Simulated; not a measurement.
# How long does PBE0 take for B9Si?

B9Si has 10 atoms, and is taken here with a charge of −1 and with spin multiplicity 1. A run at the PBE0-D4/def2-TZVP level (316 basis functions) took 6.0 s, on 4 threads of an Arm Neoverse V2.

Neighbour distances: B–Si 1.99 to 2.05 Å, B–B 1.58 to 1.87 Å. Single points, run with an electronic-structure code. Settings: def2-TZVP (316 functions); no search from other starts. Hardware for each run: 4 threads of an Arm Neoverse V2.

| Method | Energy (hartree) | HOMO–LUMO gap (eV) | Wall time | Notes |
| --- | --- | --- | --- | --- |
| PBE-D4 | −512.64495 | 1.40 | 3.9 s | started from an earlier run |
| r²SCAN-D4 | −512.95197 | 1.59 | 7.5 s | started from an earlier run |
| PBE0-D4 | −512.68955 | 2.80 | 6.0 s |  |

No ratio to PBE-D4 is drawn for r²SCAN-D4 or PBE0-D4, because of different settings or a start from an earlier run.

The PBE0-D4 run was launched with `dft run in.yaml --threads 4 --pin off --events-out ev --progress --plain --max-ram 6963MiB`.

Each time is the wall time of a single run on a host shared with other jobs, which makes it rough. The program was a development build of December 2026, and later builds may differ in speed. The results hold for the settings shown, and need not be converged.
